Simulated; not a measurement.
Timings for Si15C15Sb: PBE, HSE06 and more

The system is a supercell of composition Si15C15Sb with a charge of +1 per cell. A run at the HSE06 level (31 atoms, 1×1×1 shifted k mesh) needed 6.2 s, on 8 threads of an Intel Xeon 6975P-C (Granite Rapids), building on an earlier run. Every run below took under ten seconds.

Cell: 31 atoms, edges of 6.188, 6.188 and 10.129 Å, angles of 90°, 90° and 120°, 10.83 Å³ per atom. Single points with forces, computed with an electronic-structure code. Settings: a 1×1×1 shifted k mesh; no spin polarisation. Each one ran with 8 threads of an Intel Xeon 6975P-C (Granite Rapids).

Method  Basis                         Gap (eV)  Largest force (eV/Å)  Wall time  Notes
PBE     PAW (an earlier set), 550 eV  1.17      0.014                 1.3 s
r²SCAN  PAW (an earlier set), 500 eV  1.31      0.160                 1.5 s
HSE06   PAW (an earlier set), 420 eV  –         0.338                 6.2 s      started from an earlier run; also populations and analysis of states

No ratio to PBE is drawn for r²SCAN or HSE06, since the runs differ in settings. At one k point in this cell, the results of HSE06 may be off.

The HSE06 run was launched with:
    dft run input.yaml --threads 8 --pin off --max-ram 19783MiB --backend cpu --events-out ev --progress --plain --runs-dir out

Times are wall-clock times, each measured once on a shared host, where other jobs can slow it. The times of the program are those of a development build of December 2026. Gaps lie between the cell's highest filled and lowest empty level on the k mesh. The 1×1×1 mesh is coarse, and a denser one would cost more. The results hold for the settings shown, and need not be converged.
